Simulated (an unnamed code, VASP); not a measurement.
# What PBE and HSE06 cost for GaAlBi2

The system is a crystal of composition GaAlBi2. A run at the HSE06 level (4 atoms, 4×4×4 k mesh) needed 62 min in VASP, with 4 MPI ranks on an Intel Xeon Platinum 8488C (Sapphire Rapids).

Cell: 4 atoms, space group P-4m2, edges of 4.513, 4.513 and 6.335 Å, angles of 90°, 32.26 Å³ per atom. Single points with forces and stress, computed with VASP 6.6.1. Settings: a 4×4×4 k mesh; no spin polarisation.
- PBE (plane waves to 500 eV with PAW (Al, Bi_d, Ga_d); also fields on a grid): 42 s with 1 MPI rank on an Intel Xeon Platinum 8375C (Ice Lake); no gap, pressure 1.7 GPa, largest force 0.074 eV/Å
- r²SCAN (plane waves to 550 eV with PAW (Al, Bi_d, Ga_d)): 2.5 min with 1 MPI rank on an Intel Xeon; no gap, pressure 0.1 GPa, largest force 0.027 eV/Å
- HSE06 (plane waves to 520 eV with PAW (Al, Bi_d, Ga_d)): 62 min with 4 MPI ranks on an Intel Xeon Platinum 8488C (Sapphire Rapids); pressure 0.0 GPa, largest force 0.027 eV/Å

No ratio to PBE is drawn for r²SCAN or HSE06, since the runs differ in hardware and settings. The times of r²SCAN and HSE06 include a first step with PBE, which took 34 s and 22 s.

Starting cell: 4 atoms, space group P-4m2, edges of 4.515, 4.515 and 6.323 Å, angles of 90°, 32.22 Å³ per atom. Relaxation of cell and atoms, computed with the unnamed code. Settings: plane waves to 500 eV with PAW; a 10×10×8 k mesh; no spin polarisation; r²SCAN. Result: relaxed volume 32.20 Å³/atom, no gap.

Each step of the HSE06 run was launched with `mpirun -np 4 vasp_std > vasp.out`.

Times are wall-clock times, each measured once on a host shared with other jobs, which makes it rough. Results belong to these settings; their convergence is not shown here.
